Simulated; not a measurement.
# C2H7LiO2Si at 2 levels of theory: results, times and hardware

C2H7LiO2Si has 13 atoms, and is taken here as neutral and with spin multiplicity 1. A run at the r²SCAN-D4/def2-SVP level (118 basis functions) took 8.7 s, on 2 threads of an AMD EPYC (Zen 3). Every run below took under ten seconds.

Neighbour distances include: Si–O 1.62 Å, C–O 1.31 to 1.50 Å, C–C 1.53 Å, Li–O 1.65 to 1.99 Å. Single points, computed with an electronic-structure code. Hardware for each run: 2 threads of an AMD EPYC (Zen 3).
- r²SCAN-D4 (def2-SVP, 118 functions; no search from other starts): 8.7 s; energy −527.53229 hartree
- HF (STO-3G, 41 functions): 1.7 s; energy −519.59219 hartree

No ratio is drawn from the two times, since the runs differ in settings.

The r²SCAN-D4/def2-SVP run was launched with `dft run input.yaml --threads 2 --pin off --max-ram 4350MiB --events-out events.jsonl --progress --plain --runs-dir runs`.

Times are wall-clock times, each measured once on a shared host, where other jobs can slow it. The times of the program are those of a development build of December 2026. Unless noted, its times include a search for a lower state from other starts. The results hold for the settings shown, and need not be converged.
